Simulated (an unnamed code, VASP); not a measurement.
# Li31Cl32: results and run times by method

The system is a supercell of composition Li31Cl32 with a charge of −1 per cell. A run at the HSE06 level (63 atoms, 1×1×1 shifted k mesh) needed 16 s in the unnamed code, on one NVIDIA GB300 GPU and 8 threads of an Arm Neoverse V2.

Cell: 63 atoms, edges of 10.133 Å, angles of 90°, 16.51 Å³ per atom. Single point with forces, populations and analysis of states, run with the unnamed code. Settings: plane waves to 420 eV with PAW; a 1×1×1 shifted k mesh; no spin polarisation; symmetry off. HSE06 took 16 s on one NVIDIA GB300 GPU and 8 threads of an Arm Neoverse V2. Result: gap 8.40 eV, largest force 0.024 eV/Å.

The cell is the same as above. Single point with forces and stress, computed with VASP 6.6.1. Settings: plane waves to 650 eV with PAW (Cl, Li_sv); a 1×1×1 shifted k mesh; no spin polarisation; symmetry off. PBEsol result: largest force 0.010 eV/Å.

A busy host probably lengthened the run of PBEsol.

The HSE06 run was launched with `dft run in.yaml --threads 8 --pin off --max-ram 118750MiB --runs-dir r --events-out ev --progress --plain --backend cuda --devices 0,`.

Times are wall-clock times, each measured once on a shared host, where other jobs can slow it. Other jobs may have used the GPU too. The times of the unnamed code are those of a development build of December 2026. Gaps lie between the cell's highest filled and lowest empty level on the k mesh. The results hold for the settings shown, and need not be converged.
